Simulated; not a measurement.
# HfIn30O48: results and run times by method

The system is a supercell of composition HfIn30O48. A run at the r²SCAN level (79 atoms, 1×1×1 k mesh) finished in 56 s, on 8 threads of an Intel Xeon Platinum 8375C (Ice Lake).

Cell: 79 atoms, edges of 10.289 Å, angles of 90°, 13.79 Å³ per atom. Single points with forces, computed with an electronic-structure code. Settings: a 1×1×1 k mesh; spin-polarised; total moment held. Each run used 8 threads of an Intel Xeon Platinum 8375C (Ice Lake).

| Method | Basis | Gap (eV) | Largest force (eV/Å) | Net moment (μB) | Wall time | Notes |
| --- | --- | --- | --- | --- | --- | --- |
| PBE | PAW (an earlier set), 420 eV | 0.14 | 0.012 | 2.00 | 12 s | started from an earlier run |
| r²SCAN | PAW (an earlier set), 500 eV | 0.19 | 0.376 | 2.00 | 56 s |  |

No ratio is drawn from the two times, since the runs differ in settings.

The r²SCAN run was launched with `dft run input.yaml --threads 8 --pin off --max-ram 19783MiB --backend cpu --events-out ev --progress --plain --runs-dir out`.

Each time is the wall time of a single run on a shared host, where other jobs can slow it. The times of the program are those of a development build of December 2026. With spin, its times can include a search for a lower state. Gaps lie between the cell's highest filled and lowest empty level on the k mesh. Results belong to these settings; their convergence is not shown here.
